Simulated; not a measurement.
# Al48N48H at 3 levels of theory: results, times and hardware

The system is a supercell of composition Al48N48H with a charge of +1 per cell. A run at the HSE06 level (97 atoms, 1×1×1 shifted k mesh) took 14 s, on one NVIDIA H100 GPU and 4 threads of an AMD EPYC 7R13 (Zen 3), building on an earlier run.

Cell: 97 atoms, edges of 10.842, 10.842 and 10.035 Å, angles of 90°, 90° and 120°, 10.53 Å³ per atom. Single points with forces, computed with an electronic-structure code. Settings: no spin polarisation. Each one ran with one NVIDIA H100 GPU and 4 threads of an AMD EPYC 7R13 (Zen 3).

| Method | Basis | k mesh | Gap (eV) | Largest force (eV/Å) | Wall time | Notes |
| --- | --- | --- | --- | --- | --- | --- |
| PBE | PAW (an earlier set), 420 eV | 2×2×2 shifted | 4.71 | 0.015 | 5.9 s | started from an earlier run; also populations and analysis of states |
| r²SCAN | PAW (an earlier set), 500 eV | 1×1×1 shifted | 5.75 | 0.402 | 3.3 s |  |
| HSE06 | PAW (an earlier set), 420 eV | 1×1×1 shifted | 6.52 | 0.412 | 14 s | started from an earlier run; also populations and analysis of states |

No ratio to PBE is drawn for r²SCAN or HSE06, since the runs differ in settings.

Each time is the wall time of a single run on a host shared with other jobs, which makes it rough. Other jobs may have used the GPU too. The times of the program are those of a development build of December 2026. Gaps lie between the cell's highest filled and lowest empty level on the k mesh. Results belong to these settings; their convergence is not shown here.
